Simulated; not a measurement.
# LiGeNHOCl: results and run times by method

LiGeNHOCl has 6 atoms, and is taken here as neutral and with spin multiplicity 1. A run at the r²SCAN-D4/def2-SVP level (92 basis functions) took 3.6 s, on 1 thread of an Arm Neoverse V1.

Neighbour distances include: Ge–Cl 2.22 Å, Ge–O 1.95 Å, Ge–N 2.00 Å, N–O 1.52 Å. Single points, run with an electronic-structure code. Hardware for each run: 1 thread of an Arm Neoverse V1.

| Method | Basis | Energy (hartree) | Wall time | Notes |
| --- | --- | --- | --- | --- |
| r²SCAN-D4 | def2-SVP (92 functions) | −2674.74370 | 3.6 s | no search from other starts |
| HF | STO-3G (43 functions) | −2641.92387 | 0.93 s |  |

No cost ratio is given, since the runs differ in settings.

The r²SCAN-D4/def2-SVP run was launched with `dft run input.yaml --threads 1 --pin off --max-ram 2610MiB --events-out events.jsonl --progress --plain --runs-dir runs`.

Times are wall-clock times, each measured once on a shared host, where other jobs can slow it. The times of the program are those of a development build of December 2026. Unless noted, its times include a search for a lower state from other starts. The results hold for the settings shown, and need not be converged.
